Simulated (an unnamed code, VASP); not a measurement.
# What LDA cost for CsHSO3

The system is a crystal of composition CsHSO3.

Starting cell: 6 atoms, space group R3m, edges of 4.718 Å, angles of 87.1°, 17.44 Å³ per atom. Relaxations of cell and atoms, run with VASP 6.6.1. Settings: no spin polarisation. Each run used 1 MPI rank on an Intel Xeon.

| Method | Basis | k mesh | Relaxed volume (Å³/atom) | Gap (eV) | Wall time |
| --- | --- | --- | --- | --- | --- |
| LDA | PAW (Cs_sv, H, O, S), 600 eV | 4×4×4 | 14.83 | 6.00 | 3.9 min |
| PBEsol-D3(BJ) | PAW (Cs_sv, H, O, S), 600 eV | 4×4×4 | 15.41 | 5.94 | 3.5 min |
| r²SCAN | PAW (Cs_sv, H, O, S), 660 eV | 6×6×6 | 16.53 | 6.71 | 97 min |

No ratio to LDA is drawn for r²SCAN, since the runs differ in settings. The time of r²SCAN includes a first relaxation with PBE, which took 37 min.

Another cell: 6 atoms, space group R3m, edges of 4.921 Å, angles of 80.3°, 19.10 Å³ per atom. Single point with forces, stress, DOS and populations, computed with the unnamed code. Settings: plane waves to 420 eV with PAW; a 6×6×6 k mesh; no spin polarisation. HSE06 result: gap 7.32 eV, pressure −3.0 GPa, largest force 1.176 eV/Å.

The forces show that the atoms are well away from equilibrium.

The HSE06 run was launched with `dft run input.yaml --threads 2 --pin off --max-ram 5120MiB --backend cpu --events-out ev --progress --plain --runs-dir out`.

Times are wall-clock times, each measured once on a shared host, where other jobs can slow it. Gaps are read on the k mesh, which can miss the band edges. Results belong to these settings; their convergence is not shown here.
